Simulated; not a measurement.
# C2H4NSi at 6 levels of theory: results, times and hardware

C2H4NSi (SMILES [CH2+][SiH]=C=N) has 8 atoms, and is taken here with a charge of +1 and with spin multiplicity 1. A run at the CCSD(T)/def2-TZVPP level (191 basis functions) needed 59 s, on 2 threads of an Intel Xeon Platinum 8259CL (Cascade Lake). Every run below took under five minutes.

Neighbour distances include: Si–C 1.70 to 1.87 Å, C–N 1.14 Å, Si–H 1.46 Å, N–H 1.01 Å. Single points, computed with an electronic-structure code. Settings: def2-TZVPP (191 functions). Hardware for each run: 2 threads of an Intel Xeon Platinum 8259CL (Cascade Lake).

| Method | Energy (hartree) | Correlation energy (hartree) | HOMO–LUMO gap (eV) | Wall time | Notes |
| --- | --- | --- | --- | --- | --- |
| PBE-D4 | −422.25377 | – | – | 3.5 s |  |
| r²SCAN-D4 | −422.45875 | – | – | 5.5 s |  |
| B3LYP-D4 | −422.59635 | – | – | 4.8 s |  |
| PBE0-D4 | −422.27996 | – | 4.30 | 4.9 s |  |
| ωB97M-V | −422.48793 | – | – | 13 s |  |
| CCSD(T) | −421.84074 | −0.67034 | – | 59 s | 8 frozen orbitals |

On like hardware and at like settings, r²SCAN-D4 took about 1.6 times as long as PBE-D4, ωB97M-V about 3.6 times and CCSD(T) about 17 times.

The CCSD(T) run was launched with `dft run in.yaml --threads 2 --pin off --events-out ev --progress --plain --max-ram 4352MiB`.

Times are wall-clock times, each measured once on a host shared with other jobs, which makes it rough. The program was a development build of December 2026, and later builds may differ in speed. Unless noted, its times include a search for a lower state from other starts. The results hold for the settings shown, and need not be converged.
